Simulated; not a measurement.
What PBE and CCSDT(Q) cost for P2HF

P2HF has 4 atoms, and is taken here as neutral and with spin multiplicity 1. A run at the CCSDT(Q)/cc-pVDZ level (55 basis functions) took 71 s, on 1 thread of an Intel Xeon at 2.5 GHz. Every run below took under five minutes.

Neighbour distances: P–P 2.01 Å, P–F 1.60 Å, P–H 1.43 Å. Single points, run with an electronic-structure code. Settings: cc-pVDZ (55 functions). Hardware for each run: 1 thread of an Intel Xeon at 2.5 GHz.

Method    Energy (hartree)  Correlation energy (hartree)  Wall time  Notes
PBE       −782.74136        –                             4.5 s      unrestricted
B97M-V    −782.94175        –                             12 s       unrestricted
r²SCAN    −783.05420        –                             11 s       unrestricted
HF        −781.49391        –                             4.6 s      unrestricted
B3LYP     −783.18089        –                             6.0 s      unrestricted
HSE06     −782.77643        –                             7.0 s      unrestricted
PBE0      −782.79359        –                             7.0 s      unrestricted
B2PLYP    −782.81043        –                             14 s       11 frozen orbitals; unrestricted
MP2       −781.90482        −0.41550                      1.4 s      11 frozen orbitals; unrestricted; no search from other starts
RPA@PBE   −782.12206        −0.66639                      6.5 s      11 frozen orbitals; unrestricted
CCSD(T)   −781.94746        −0.45354                      22 s       11 frozen orbitals; unrestricted
CCSDT(Q)  −781.95123        −0.46191                      71 s       11 frozen orbitals

No ratio to PBE is drawn for the higher levels, because of different settings or searches for a lower state. ⟨S²⟩ of the unrestricted determinant reaches 0.40, against 0.00 for a pure spin state. The T1 diagnostic reaches 0.057, so coupled cluster is less dependable here than usual. A busy host probably lengthened several of these runs.

The CCSDT(Q) run was launched with:
    dft run in.yaml --threads 1 --pin off --events-out ev --progress --plain --max-ram 2393MiB

Each time is the wall time of a single run on a shared host, where other jobs can slow it. The program was a development build of December 2026, and later builds may differ in speed. Unless noted, its times include a search for a lower state from other starts. The results hold for the settings shown, and need not be converged.
